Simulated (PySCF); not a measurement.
# TlN3H6 at 2 levels of theory: results, times and hardware

TlN3H6 has 10 atoms, and is taken here as neutral and with spin multiplicity 1. A run at the B3LYP level (98 basis functions) finished in 6.3 s in PySCF, on 2 threads of an Arm Neoverse V1, building on an earlier run. Every run below took under a minute.

Neighbour distances: Tl–N 2.17 Å, N–H 1.03 Å. Single points with forces, computed with PySCF 2.14.0. Settings: Tl def2-SVP with ECP60, N def2-SVP, H def2-SVP (98 functions); density fitting; started from an earlier run. Hardware for each run: 2 threads of an Arm Neoverse V1.
- r²SCAN: 10 s; energy −340.15940 hartree, HOMO–LUMO gap 3.50 eV
- B3LYP: 6.3 s; energy −340.23609 hartree, HOMO–LUMO gap 4.71 eV

No ratio is drawn from the two times, because of a start from an earlier run.

The B3LYP run was launched with `OMP_NUM_THREADS=2 python run.py`.

Times are wall-clock times, each measured once on a host shared with other jobs, which makes it rough. Results belong to these settings; their convergence is not shown here.
